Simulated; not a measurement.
# What PBE and RPA@PBE cost for La2H8O7

La2H8O7 has 17 atoms, and is taken here as neutral and with spin multiplicity 1. A run at the RPA@PBE/def2-TZVP level (345 basis functions) took 23 s, on 4 threads of an Arm Neoverse V2, building on an earlier run.

Neighbour distances: La–La 3.48 Å, La–O 2.21 to 2.64 Å, La–H 2.62 to 2.63 Å, O–H 0.97 to 1.00 Å. Single points, computed with an electronic-structure code. Settings: def2-TZVP (345 functions); no search from other starts; core potential; started from an earlier run. Hardware for each run: 4 threads of an Arm Neoverse V2.

| Method | Energy (hartree) | Correlation energy (hartree) | HOMO–LUMO gap (eV) | Dipole (D) | Wall time | Notes |
| --- | --- | --- | --- | --- | --- | --- |
| PBE-D4 | −594.73798 | – | 4.26 | – | 7.0 s |  |
| r²SCAN-D4 | −595.02636 | – | 5.00 | 2.72 | 16 s | also forces |
| CAM-B3LYP-D4 | −595.03741 | – | 8.54 | – | 13 s |  |
| PBE0-D4 | −594.67947 | – | 6.47 | – | 12 s |  |
| r²SCANh-D4 | −594.96511 | – | 5.79 | – | 18 s |  |
| MP2 | −593.86966 | −2.19318 | – | – | 13 s | 7 frozen orbitals |
| RPA@PBE | −594.81562 | −3.26888 | – | – | 23 s | 7 frozen orbitals |

No ratio to PBE-D4 is drawn for the higher levels, because of different settings or a start from an earlier run.

The RPA@PBE run was launched with `dft run in.yaml --threads 4 --pin off --events-out ev --progress --plain --max-ram 4787MiB`.

Times are wall-clock times, each measured once on a shared host, where other jobs can slow it. The times of the program are those of a development build of December 2026. The results hold for the settings shown, and need not be converged.
